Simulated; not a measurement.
What PBE and r²SCAN cost for Ba2Ti6O13

The system is a periodic cell of composition Ba2Ti6O13. A run at the r²SCAN level (21 atoms, 9×9×4 k mesh) needed 5.8 min, on 1 thread of an Intel Xeon 6975P-C (Granite Rapids).

Cell: 21 atoms, space group C2/m, edges of 7.777, 7.777 and 9.106 Å, angles of 97.8°, 97.8° and 29.5°, 12.80 Å³ per atom. Single points with forces, stress and populations, run with an electronic-structure code. Settings: no spin polarisation.

Method  Basis        k mesh   Gap (eV)  Pressure (GPa)  Largest force (eV/Å)  Wall time  Hardware                                                 Notes
PBE     PAW, 420 eV  8×8×4    none      2.1             0.218                 2.3 min    1 thread, Intel Xeon 6975P-C (Granite Rapids)            also field gradients
PBEsol  PAW, 420 eV  10×10×4  none      −3.7            0.184                 2.6 min    4 threads, Intel Xeon at 2.5 GHz (Skylake/Cascade Lake)
r²SCAN  PAW, 500 eV  9×9×4    none      −1.5            0.206                 5.8 min    1 thread, Intel Xeon 6975P-C (Granite Rapids)            also fields on a grid and field gradients

No ratio to PBE is drawn for r²SCAN, since the runs differ in settings.

The r²SCAN run was launched with:
    dft run input.yaml --threads 1 --pin off --max-ram 3072MiB --backend cpu --events-out ev --progress --plain --runs-dir out

Times are wall-clock times, each measured once on a shared host, where other jobs can slow it. The times of the program are those of a development build of December 2026. Results belong to these settings; their convergence is not shown here.
